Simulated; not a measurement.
How long does r²SCAN take for CH6AlIn?

CH6AlIn (SMILES [CH3][AlH2-][InH+]) has 9 atoms, and is taken here as neutral and with spin multiplicity 1. A run at the r²SCAN-D4/def2-SVP level (88 basis functions) finished in 0.81 s, on 2 threads of an Intel Xeon 6975P-C (Granite Rapids). Every run below took under ten seconds.

Neighbour distances include: In–Al 2.93 Å, Al–C 1.99 Å, In–H 1.97 Å, Al–H 1.57 Å. Single points, computed with an electronic-structure code. Hardware for each run: 2 threads of an Intel Xeon 6975P-C (Granite Rapids).

Method     Basis                    Energy (hartree)  HOMO–LUMO gap (eV)  Wall time  Notes
r²SCAN-D4  def2-SVP (88 functions)  −474.14789        3.22                0.81 s     no search from other starts; core potential
HF         STO-3G (47 functions)    −5962.71526       –                   0.24 s

No ratio is drawn from the two times, since the runs differ in settings.

The r²SCAN-D4/def2-SVP run was launched with:
    dft run input.yaml --threads 2 --pin off --max-ram 4350MiB --events-out events.jsonl --progress --plain --runs-dir runs

Each time is the wall time of a single run on a host shared with other jobs, which makes it rough. The times of the program are those of a development build of December 2026. Unless noted, its times include a search for a lower state from other starts. The results hold for the settings shown, and need not be converged.
